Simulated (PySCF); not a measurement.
# The cost of calculations on C3H3FNO2

C3H3FNO2 (SMILES N#CCOC([O-])F) has 10 atoms, and is taken here with a charge of −1 and with spin multiplicity 1. An NMR calculation at the PBE0/pcSseg-1 level (134 basis functions) finished in 8.4 s in PySCF, on 1 thread of an Intel Xeon Platinum 8488C (Sapphire Rapids). Every run below took under a minute.

Neighbour distances include: C–F 1.50 Å, C–O 1.24 to 1.48 Å, C–N 1.16 Å, C–C 1.46 Å. NMR calculation, run with PySCF 2.14.0 (with in-house routines). Settings: pcSseg-1 (134 functions); density fitting. PBE0 took 8.4 s on 1 thread of an Intel Xeon Platinum 8488C (Sapphire Rapids). Result: mean C shielding 87.0 ppm, mean H shielding 25.97 ppm, HOMO–LUMO gap 6.47 eV.

The geometry is the same as above. Single point, run with PySCF 2.14.0 (with in-house routines). Settings: ma-def2-TZVP (263 functions); density fitting. ωB97X-D3(BJ) took 14 s on 1 thread of an Intel Xeon Platinum 8488C (Sapphire Rapids). Result: energy −421.46962 hartree, HOMO–LUMO gap 8.68 eV.

Each time is the wall time of a single run on a host shared with other jobs, which makes it rough. The results hold for the settings shown, and need not be converged.
